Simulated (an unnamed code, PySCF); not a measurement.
# How long does CCSD(T) take for C3H8Si?

C3H8Si has 12 atoms, and is taken here as neutral and with spin multiplicity 1. A run at the CCSD(T)/def2-TZVPP level (247 basis functions) needed 12 s in the unnamed code, on 8 threads of an Intel Xeon 6975P-C (Granite Rapids).

Neighbour distances: Si–C 1.70 to 1.86 Å, C–H 1.08 to 1.09 Å. The geometry need not be a minimum. Single points, run with the unnamed code. Hardware for each run: 8 threads of an Intel Xeon 6975P-C (Granite Rapids).

| Method | Basis | Energy (hartree) | Correlation energy (hartree) | HOMO–LUMO gap (eV) | Wall time | Notes |
| --- | --- | --- | --- | --- | --- | --- |
| BLYP-D4 | def2-TZVPP (247 functions) | −408.59746 | – | – | 0.60 s |  |
| PBE-D4 | def2-TZVPP (247 functions) | −408.33789 | – | – | 0.60 s |  |
| B97M-V | def2-TZVPP (247 functions) | −408.58451 | – | – | 1.6 s |  |
| r²SCAN-D4 | def2-TZVPP (247 functions) | −408.55201 | – | – | 0.85 s |  |
| B3LYP-D4 | def2-TZVPP (247 functions) | −408.69753 | – | – | 0.70 s |  |
| PBE0-D4 | def2-TZVPP (247 functions) | −408.38595 | – | 5.80 | 0.75 s |  |
| ωB97M-V | def2-TZVPP (247 functions) | −408.55593 | – | – | 1.7 s |  |
| B2PLYP | def2-TZVPP (247 functions) | −408.41411 | – | – | 1.4 s | 8 frozen orbitals |
| MP2 | def2-QZVPP (481 functions) | −407.91637 | −0.68738 | – | 5.5 s | 8 frozen orbitals |
| RPA@PBE | def2-TZVPP (247 functions) | −408.28966 | −1.11718 | – | 1.6 s | 8 frozen orbitals |
| CCSD(T) | def2-TZVPP (247 functions) | −407.93764 | −0.72337 | – | 12 s | 8 frozen orbitals |

At the same numerical settings on the same kind of machine, B2PLYP/def2-TZVPP took about 0.85 times as long as B97M-V/def2-TZVPP, RPA@PBE/def2-TZVPP about as long and CCSD(T)/def2-TZVPP about 7.0 times. A ratio under one can come from fewer iterations or a quieter host. No ratio to B97M-V/def2-TZVPP is drawn for B3LYP-D4/def2-TZVPP, PBE0-D4/def2-TZVPP or MP2/def2-QZVPP, because of different settings or a very short run.

Another geometry was used too. Neighbour distances: Si–C 1.71 to 1.87 Å, C–H 1.09 to 1.10 Å. Single points, run with PySCF 2.14.0 (with in-house routines). Settings: ma-def2-TZVP (194 functions); density fitting. Hardware for each run: 1 thread of an AMD EPYC 7B13 (Zen 3).

| Method | Energy (hartree) | HOMO–LUMO gap (eV) | Dipole (D) |
| --- | --- | --- | --- |
| LDA | −406.35324 | 3.84 | 2.04 |
| r²SCAN-D3(BJ) | −408.54884 | 4.28 | 2.07 |
| PBE0-D3(BJ) | −408.38353 | 5.58 | 2.13 |

The CCSD(T)/def2-TZVPP run was launched with `dft run in.yaml --threads 8 --pin off --events-out ev --progress --plain --max-ram 19148MiB`.

Each time is the wall time of a single run on a host shared with other jobs, which makes it rough. The unnamed code was a development build of December 2026, and later builds may differ in speed. Unless noted, its times include a search for a lower state from other starts. The results hold for the settings shown, and need not be converged.
